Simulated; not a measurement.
Timings for CH8SSi: PBE, CCSD(T) and more

CH8SSi (SMILES CS.[SiH4]) has 11 atoms, and is taken here as neutral and with spin multiplicity 1. A run at the CCSD(T)/def2-TZVPPD level (272 basis functions) took 79 s, on 4 threads of an Arm Neoverse V2.

Neighbour distances: C–S 1.80 Å, S–H 1.34 Å, Si–H 1.48 to 1.49 Å, C–H 1.09 Å. No bond of normal length joins CH4S and SiH4, which come within 2.67 Å. Single points, run with an electronic-structure code. Each one ran with 4 threads of an Arm Neoverse V2.

Method     Basis                        Energy (hartree)  Correlation energy (hartree)  HOMO–LUMO gap (eV)  Wall time  Notes
PBE-D4     def2-TZVPPD (272 functions)  −730.22660        –                             –                   1.7 s
revPBE-D4  def2-TZVPPD (272 functions)  −730.49041        –                             –                   1.7 s
B97M-V     def2-TZVPPD (272 functions)  −730.44188        –                             –                   7.0 s
r²SCAN-D4  def2-TZVPPD (272 functions)  −730.53189        –                             –                   3.3 s
HF         STO-3G (31 functions)        −720.80320        –                             –                   0.10 s
B3LYP-D4   def2-TZVPPD (272 functions)  −730.68089        –                             –                   2.5 s
HSE06-D4   def2-TZVPPD (272 functions)  −730.28428        –                             –                   2.5 s
PBE0-D4    def2-TZVPPD (272 functions)  −730.30229        –                             6.82                2.5 s
B2PLYP     def2-TZVPPD (272 functions)  −730.32214        –                             –                   4.3 s      11 frozen orbitals
MP2        def2-QZVPPD (482 functions)  −729.58159        −0.54963                      –                   18 s       11 frozen orbitals
CCSD(T)    def2-TZVPPD (272 functions)  −729.60771        −0.59790                      –                   79 s       11 frozen orbitals

On like hardware and at like settings, PBE0-D4/def2-TZVPPD took about 1.4 times as long as PBE-D4/def2-TZVPPD, B2PLYP/def2-TZVPPD about 2.5 times and CCSD(T)/def2-TZVPPD about 46 times. No ratio to PBE-D4/def2-TZVPPD is drawn for MP2/def2-QZVPPD, since the runs differ in settings.

The CCSD(T)/def2-TZVPPD run was launched with:
    dft run in.yaml --threads 4 --pin off --events-out ev --progress --plain --max-ram 9574MiB

Times are wall-clock times, each measured once on a shared host, where other jobs can slow it. The program was a development build of December 2026, and later builds may differ in speed. Unless noted, its times include a search for a lower state from other starts. The results hold for the settings shown, and need not be converged.
